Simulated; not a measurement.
# Timings for C2H6GaNO3: r²SCAN and PBE0

C2H6GaNO3 (SMILES CC#[N+][Ga-]([OH])([OH])[OH]) has 13 atoms, and is taken here as neutral and with spin multiplicity 3, which need not be its ground state. A run at the PBE0/def2-SVPD level (215 basis functions) needed 3.6 min, on 2 threads of an Intel Xeon 6975P-C (Granite Rapids). Every run below took under five minutes.

Neighbour distances include: Ga–O 1.80 Å, Ga–N 2.14 Å, C–N 1.15 Å, C–C 1.45 Å. Single point, computed with an electronic-structure code. Settings: def2-SVPD (215 functions); unrestricted. PBE0 took 3.6 min on 2 threads of an Intel Xeon 6975P-C (Granite Rapids). Result: energy −2283.81789 hartree.

Another geometry was used too. Neighbour distances include: Ga–O 1.75 to 1.76 Å, Ga–N 2.14 Å, C–N 1.14 Å, C–C 1.43 Å. Single point, run with an electronic-structure code. Settings: def2-SVP (146 functions); unrestricted; no search from other starts. r²SCAN-D4 took 6.0 s on 2 threads of an Intel Xeon 6975P-C (Granite Rapids). Result: energy −2284.23998 hartree.

The PBE0/def2-SVPD run was launched with `dft run input.yaml --threads 2 --pin off --max-ram 6090MiB --events-out events.jsonl --progress --plain --runs-dir runs`.

Each time is the wall time of a single run on a host shared with other jobs, which makes it rough. The times of the program are those of a development build of December 2026. Unless noted, its times include a search for a lower state from other starts. The results hold for the settings shown, and need not be converged.
